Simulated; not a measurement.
# CH5FOSi2: results and run times by method

CH5FOSi2 (SMILES O=C[SiH](F)[SiH3]) has 10 atoms, and is taken here as neutral and with spin multiplicity 1. A run at the CCSD(T)/def2-TZVPP level (247 basis functions) needed 67 s, on 4 threads of an Intel Xeon Platinum 8488C (Sapphire Rapids).

Neighbour distances include: Si–Si 2.34 Å, Si–F 1.61 Å, Si–C 1.92 Å, C–O 1.21 Å. Single points, run with an electronic-structure code. Each run used 4 threads of an Intel Xeon Platinum 8488C (Sapphire Rapids).

| Method | Basis | Energy (hartree) | Correlation energy (hartree) | HOMO–LUMO gap (eV) | Dipole (D) | Wall time | Notes |
| --- | --- | --- | --- | --- | --- | --- | --- |
| PBE-D4 | def2-TZVPP (247 functions) | −794.78584 | – | 2.75 | 0.96 | 1.6 s | also forces |
| r²SCAN-D4 | def2-TZVPP (247 functions) | −795.15239 | – | 3.19 | 1.04 | 2.4 s | also forces |
| B3LYP-D4 | def2-TZVPP (247 functions) | −795.36701 | – | 4.86 | 1.09 | 3.1 s | also forces |
| PBE0-D4 | def2-TZVPP (247 functions) | −794.84183 | – | 5.31 | – | 2.0 s |  |
| ωB97X-V | def2-TZVPP (247 functions) | −795.14413 | – | 10.04 | – | 4.7 s |  |
| B2PLYP | def2-TZVPP (247 functions) | −794.92946 | – | – | – | 3.8 s | 13 frozen orbitals |
| MP2 | def2-QZVPP (461 functions) | −794.07227 | −0.94717 | – | – | 14 s | 13 frozen orbitals |
| CCSD(T) | def2-TZVPP (247 functions) | −794.04906 | −0.95212 | – | – | 67 s | 13 frozen orbitals |

With matching settings and hardware, r²SCAN-D4/def2-TZVPP took about 1.4 times as long as PBE-D4/def2-TZVPP, and B3LYP-D4/def2-TZVPP about 1.9 times. No ratio to PBE-D4/def2-TZVPP is drawn for the other higher levels, since the runs differ in settings.

The CCSD(T)/def2-TZVPP run was launched with `dft run in.yaml --threads 4 --pin off --events-out ev --progress --plain --max-ram 10444MiB`.

Times are wall-clock times, each measured once on a host shared with other jobs, which makes it rough. The times of the program are those of a development build of December 2026. Unless noted, its times include a search for a lower state from other starts. Results belong to these settings; their convergence is not shown here.
